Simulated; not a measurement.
# How long does PBE0 take for BH3SOCl?

BH3SOCl has 7 atoms, and is taken here with a charge of +1 and with spin multiplicity 1. A geometry optimisation at the PBE0/6-31G level (50 basis functions) took 28 s, on 1 thread of an Arm Neoverse V1. Every run below took under a minute.

Neighbour distances at the start include: B–Cl 1.69 Å, B–S 1.77 Å, B–O 1.49 Å, S–H 1.33 Å. Geometry optimisations, run with an electronic-structure code.

| Method | Basis | Energy (hartree) | Wall time | Hardware | Notes |
| --- | --- | --- | --- | --- | --- |
| BLYP | def2-SVP (79 functions) | −959.69407 | 15 s | 1 thread, Arm Neoverse V2 |  |
| PBE0 | 6-31G (50 functions) | −959.54315 | 28 s | 1 thread, Arm Neoverse V1 | unrestricted |

No cost ratio is given, since the runs differ in hardware and settings.

The PBE0/6-31G run was launched with `dft run input.yaml --threads 1 --pin off --max-ram 2048MiB --backend cpu --events-out ev --progress --plain --runs-dir out`.

Times are wall-clock times, each measured once on a host shared with other jobs, which makes it rough. The times of the program are those of a development build of December 2026. Unless noted, its times include a search for a lower state from other starts. The results hold for the settings shown, and need not be converged.
